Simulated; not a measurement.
# What PBE and PBE0 cost for C6H18F3In3

C6H18F3In3 has 30 atoms, and is taken here with a charge of −1 and with spin multiplicity 2. A run at the PBE0-D4/def2-SVP level (294 basis functions) finished in 56 s, on 4 threads of an Arm Neoverse V1. Every run below took under a minute.

Neighbour distances: In–F 2.12 to 2.43 Å, In–C 2.15 to 2.16 Å, C–H 1.11 Å. Single points, computed with an electronic-structure code. Settings: def2-SVP (294 functions); unrestricted; no search from other starts; core potential. Each run used 4 threads of an Arm Neoverse V1.

| Method | Energy (hartree) | Wall time | Notes |
| --- | --- | --- | --- |
| PBE-D4 | −1108.53262 | 25 s | started from an earlier run |
| PBE0-D4 | −1108.57309 | 56 s |  |

No cost ratio is given, since the runs differ in settings. The highest filled level lies above zero in at least one run, where the extra charge is then held only by the finite basis.

The PBE0-D4 run was launched with `dft run in.yaml --threads 4 --pin off --events-out ev --progress --plain --max-ram 6963MiB`.

Each time is the wall time of a single run on a shared host, where other jobs can slow it. The times of the program are those of a development build of December 2026. The results hold for the settings shown, and need not be converged.
